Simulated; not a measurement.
# Timings for GaF: PBE, CCSDT(Q) and more

GaF has 2 atoms, and is taken here with a charge of +1 and with spin multiplicity 4, which need not be its ground state. A run at the CCSDT(Q)/cc-pVTZ level (73 basis functions) took 2.2 min, on 1 thread of an Arm Neoverse V1.

Neighbour distances: Ga–F 1.76 Å. Single points, run with an electronic-structure code.

| Method | Basis | Energy (hartree) | Correlation energy (hartree) | Wall time | Hardware | Notes |
| --- | --- | --- | --- | --- | --- | --- |
| BLYP | cc-pVTZ (73 functions) | −2024.21951 | – | 7.5 s | 1 thread, Arm Neoverse V1 | unrestricted |
| PBE | cc-pVTZ (73 functions) | −2023.76634 | – | 7.5 s | 1 thread, Arm Neoverse V1 | unrestricted |
| r²SCAN | cc-pVTZ (73 functions) | −2024.11359 | – | 26 s | 1 thread, Arm Neoverse V1 | unrestricted; also forces |
| HF | cc-pVTZ (73 functions) | −2022.27557 | – | 3.4 s | 1 thread, Arm Neoverse V1 | unrestricted |
| B3LYP | cc-pVTZ (73 functions) | −2024.20621 | – | 13 s | 1 thread, Arm Neoverse V1 | unrestricted |
| CAM-B3LYP | cc-pVTZ (73 functions) | −2024.25331 | – | 5.5 s | 1 thread, Arm Neoverse V1 | unrestricted |
| HSE06 | cc-pVDZ (41 functions) | −2023.71402 | – | 22 s | 1 thread, Intel Xeon at 2.5 GHz | unrestricted |
| B2PLYP | cc-pVTZ (73 functions) | −2023.70495 | – | 5.5 s | 1 thread, Arm Neoverse V1 | 15 frozen orbitals; unrestricted |
| MP2 | cc-pVDZ (41 functions) | −2022.31760 | −0.14945 | 27 s | 1 thread, Intel Xeon at 2.5 GHz | 15 frozen orbitals; unrestricted; also forces |
| RPA@PBE | cc-pVTZ (73 functions) | −2022.62746 | −0.38323 | 15 s | 1 thread, Arm Neoverse V1 | 15 frozen orbitals; unrestricted |
| MRCISD+Q(9,6) | cc-pVDZ (41 functions) | −2022.33171 | – | 18 s | 1 thread, Intel Xeon at 2.5 GHz | frozen core; restricted open-shell |
| CCSD(T) | cc-pVTZ (73 functions) | −2022.50127 | −0.22570 | 26 s | 1 thread, Arm Neoverse V1 | 15 frozen orbitals; unrestricted; also forces |
| CCSDT(Q) | cc-pVTZ (73 functions) | −2022.50392 | −0.22835 | 2.2 min | 1 thread, Arm Neoverse V1 | 15 frozen orbitals; unrestricted |

No ratio to PBE/cc-pVTZ is drawn for the higher levels, because of different hardware or settings or searches for a lower state. CCSDT(Q)/cc-pVTZ lies 2.65 millihartree below CCSD(T)/cc-pVTZ. A busy host probably lengthened the runs of HSE06/cc-pVDZ, MP2/cc-pVDZ and MRCISD+Q(9,6)/cc-pVDZ.

The CCSDT(Q)/cc-pVTZ run was launched with `dft run in.yaml --threads 1 --pin off --events-out ev --progress --plain --max-ram 2393MiB`.

Each time is the wall time of a single run on a shared host, where other jobs can slow it. The program was a development build of December 2026, and later builds may differ in speed. Unless noted, its times include a search for a lower state from other starts. Results belong to these settings; their convergence is not shown here.
